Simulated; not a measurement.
K2IBr: results and run times by method

The system is a crystal of composition K2IBr. A run at the G₀W₀@PBE level (4 atoms, 4×4×2 k mesh) took 6.0 min, on 2 threads of an Arm Neoverse V1.

Cell: 4 atoms, space group P4/mmm, edges of 4.861, 4.861 and 6.873 Å, angles of 90°, 40.61 Å³ per atom. Single points, computed with an electronic-structure code. Settings: no spin polarisation. Each run used 2 threads of an Arm Neoverse V1.

Method    Basis        k mesh  Gap (eV)  Pressure (GPa)  Wall time  Notes
PBE       PAW, 420 eV  6×6×4   4.10      0.5             9.5 s      also forces, stress, bands on a path and fields on a grid
r²SCAN    PAW, 500 eV  6×6×4   4.72      0.0             11 s       also forces, stress and bands on a path
HSE06     PAW, 420 eV  4×4×4   5.14      0.3             2.3 min    also forces, stress and bands on a path
PBE0      PAW, 420 eV  4×4×4   5.84      0.3             2.3 min    also forces, stress and bands on a path
G₀W₀@PBE  PAW, 420 eV  4×4×2   6.36      –               6.0 min    484 empty bands; screening to 120 eV; contour deformation

No ratio to PBE is drawn for the higher levels, since the runs differ in settings. The 6.36 eV of G₀W₀@PBE is a quasiparticle gap; its starting point has 4.10 eV.

Starting cell: 4 atoms, space group P4/mmm, edges of 4.928, 4.928 and 6.968 Å, angles of 90°, 42.30 Å³ per atom. Relaxation of cell and atoms, run with an electronic-structure code. Settings: plane waves to 500 eV with PAW; a 6×6×4 k mesh; no spin polarisation. r²SCAN took 29 s on 2 threads of an Arm Neoverse V1. Result: relaxed volume 40.61 Å³/atom, gap 4.72 eV.

The G₀W₀@PBE run was launched with:
    dft run input.yaml --threads 2 --pin off --max-ram 2211MiB --backend cpu --events-out ev --progress --plain --runs-dir out

Each time is the wall time of a single run on a host shared with other jobs, which makes it rough. The times of the program are those of a development build of December 2026. Gaps are read on the k mesh, which can miss the band edges. The results hold for the settings shown, and need not be converged.
